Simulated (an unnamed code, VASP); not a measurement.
# Timings for BaTiO3: PBE, HSE06 and more

The system is a crystal of composition BaTiO3. A run at the HSE06 level (5 atoms, 4×4×4 k mesh) finished in 26 s in the unnamed code, on one NVIDIA H100 GPU and 2 threads of an AMD EPYC 7R13 (Zen 3).

Cell: 5 atoms, space group P4mm, edges of 3.972, 3.972 and 4.113 Å, angles of 90°, 12.98 Å³ per atom. Single points with forces, stress and bands on a path, run with the unnamed code. Settings: no spin polarisation.

| Method | Basis | k mesh | Gap (eV) | Pressure (GPa) | Largest force (eV/Å) | Wall time | Hardware | Notes |
| --- | --- | --- | --- | --- | --- | --- | --- | --- |
| PBE | PAW, 420 eV | 6×6×6 | 1.87 | 3.2 | 0.129 | 5.0 s | 2 threads, AMD EPYC 7R13 (Zen 3) | also fields on a grid |
| r²SCAN | PAW, 500 eV | 6×6×6 | 2.23 | 0.0 | 0.001 | 6.6 s | 2 threads, AMD EPYC 7R13 (Zen 3) |  |
| HSE06 | PAW, 420 eV | 4×4×4 | 3.31 | −2.1 | 0.303 | 26 s | 1 × NVIDIA H100 + 2 threads, AMD EPYC 7R13 (Zen 3) |  |
| PBE0 | PAW, 420 eV | 4×4×4 | 4.06 | −2.2 | 0.311 | 17 s | 1 × NVIDIA H100 + 2 threads, AMD EPYC 7R13 (Zen 3) |  |

No ratio to PBE is drawn for r²SCAN, HSE06 or PBE0, since the runs differ in hardware or settings.

Starting cell: 5 atoms, space group P4mm, edges of 3.985, 3.985 and 4.200 Å, angles of 90°, 13.34 Å³ per atom. Relaxations of cell and atoms, run with VASP 6.6.1. Settings: plane waves to 600 eV with PAW (Ba_sv, O, Ti_sv); a 6×6×6 k mesh; no spin polarisation. Hardware for each run: 1 MPI rank on an Intel Xeon 6975P-C (Granite Rapids).

| Method | Relaxed volume (Å³/atom) | Gap (eV) |
| --- | --- | --- |
| PBEsol | 12.79 | 1.77 |
| r²SCAN | 13.08 | 2.18 |

The cell relaxes to 13.08 Å³ per atom with r²SCAN, against 12.79 with PBEsol.

Each step of the r²SCAN (VASP) run was launched with `mpirun -np 1 vasp_std > vasp.out`.

Each time is the wall time of a single run on a shared host, where other jobs can slow it. Other jobs may have used the GPU too. The times of the unnamed code are those of a development build of December 2026. Gaps are read on the k mesh, which can miss the band edges. Results belong to these settings; their convergence is not shown here.
